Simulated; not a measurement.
# C5H8OSi at 3 levels of theory: results, times and hardware

C5H8OSi (SMILES Cc1ccc([SiH3])o1) has 15 atoms, and is taken here as neutral and with spin multiplicity 1. A run at the CCSD(T)/def2-SVP level (142 basis functions) took 16 s, on 2 threads of an Intel Xeon 6975P-C (Granite Rapids). Every run below took under a minute.

Neighbour distances include: Si–C 1.86 Å, C–O 1.36 to 1.38 Å, C–C 1.37 to 1.48 Å, Si–H 1.49 Å. Single points, run with an electronic-structure code. Each one ran with 2 threads of an Intel Xeon 6975P-C (Granite Rapids).
- MP2 (def2-TZVPP, 340 functions; 11 frozen orbitals): 11 s; energy −559.04580 hartree, correlation energy −1.16499 hartree
- CCSD(T) (def2-SVP, 142 functions; 11 frozen orbitals): 16 s; energy −558.52049 hartree, correlation energy −1.04372 hartree

No ratio is drawn from the two times, since the runs differ in settings.

Another geometry was used too. Neighbour distances include: Si–C 1.87 Å, C–O 1.35 to 1.36 Å, C–C 1.37 to 1.49 Å, Si–H 1.46 to 1.47 Å. Single point, run with an electronic-structure code. Settings: def2-SVP (142 functions); no search from other starts. r²SCAN-D4 took 1.8 s on 2 threads of an Intel Xeon 6975P-C (Granite Rapids). Result: energy −559.57053 hartree, HOMO–LUMO gap 4.77 eV.

The CCSD(T)/def2-SVP run was launched with `dft run input.yaml --threads 2 --pin off --max-ram 5220MiB --events-out events.jsonl --progress --plain --runs-dir runs`.

Times are wall-clock times, each measured once on a host shared with other jobs, which makes it rough. The program was a development build of December 2026, and later builds may differ in speed. Unless noted, its times include a search for a lower state from other starts. The results hold for the settings shown, and need not be converged.
